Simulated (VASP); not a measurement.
# What LDA and r²SCAN cost for AcSe2

The system is a periodic cell of composition AcSe2. A run at the r²SCAN level (3 atoms, 8×8×8 k mesh) finished in 17 min in VASP, with 1 MPI rank on an Intel Xeon.

Cell: 3 atoms, edges of 5.456 Å, angles of 59.9°, 38.16 Å³ per atom. Single points with forces and stress, run with VASP 6.6.1. Settings: an 8×8×8 k mesh; no spin polarisation.

| Method | Basis | Gap (eV) | Pressure (GPa) | Wall time | Hardware |
| --- | --- | --- | --- | --- | --- |
| LDA | PAW (Ac, Se), 500 eV | none | −7.7 | 67 s | 1 MPI rank, AMD EPYC 9R45 (Zen 5) |
| r²SCAN | PAW (Ac, Se), 800 eV | none | −5.3 | 17 min | 1 MPI rank, Intel Xeon |

No cost ratio is given, since the runs differ in hardware and settings. The time of r²SCAN includes a first step with PBE, which took 3.3 min.

Each step of the r²SCAN run was launched with `mpirun -np 1 vasp_std > vasp.out`.

Times are wall-clock times, each measured once on a host shared with other jobs, which makes it rough. The results hold for the settings shown, and need not be converged.
